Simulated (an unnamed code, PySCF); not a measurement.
# C4H9NOSe at 4 levels of theory: results, times and hardware

C4H9NOSe (SMILES CC[Se]CC(N)=O) has 16 atoms, and is taken here as neutral and with spin multiplicity 1. A run at the CCSD(T)/def2-SVP level (161 basis functions) needed 74 s in the unnamed code, on 4 threads of an Arm Neoverse V1.

Neighbour distances include: C–Se 1.98 Å, C–O 1.22 Å, C–N 1.36 Å, C–C 1.52 to 1.53 Å. Single points, computed with the unnamed code. Each one ran with 4 threads of an Arm Neoverse V1.
- MP2 (def2-TZVPP, 360 functions; 15 frozen orbitals): 15 s; energy −2687.39692 hartree, correlation energy −1.39816 hartree
- CCSD(T) (def2-SVP, 161 functions; 15 frozen orbitals): 74 s; energy −2686.60946 hartree, correlation energy −1.23822 hartree

No cost ratio is given, since the runs differ in settings.

Another geometry was used too. Neighbour distances include: C–Se 1.97 to 1.98 Å, C–O 1.21 Å, C–N 1.35 Å, C–C 1.52 Å. TDDFT calculation with polarisability, computed with PySCF 2.14.0 (with in-house routines). Settings: def2-SVPD (236 functions); density fitting; PBE0 (6 singlets and 2 triplets). Result: lowest singlet excitation 4.51 eV, HOMO–LUMO gap 6.03 eV.

Another geometry was used too. Neighbour distances include: C–Se 1.97 to 1.98 Å, C–O 1.21 Å, C–N 1.35 Å, C–C 1.51 Å. Single point, run with the unnamed code. Settings: def2-SVP (161 functions); no search from other starts. r²SCAN-D4 took 3.0 s on 4 threads of an Arm Neoverse V1. Result: energy −2688.71908 hartree.

The CCSD(T)/def2-SVP run was launched with `dft run input.yaml --threads 4 --pin off --max-ram 7830MiB --events-out events.jsonl --progress --plain --runs-dir runs`.

Times are wall-clock times, each measured once on a host shared with other jobs, which makes it rough. The times of the unnamed code are those of a development build of December 2026. Unless noted, its times include a search for a lower state from other starts. The results hold for the settings shown, and need not be converged.
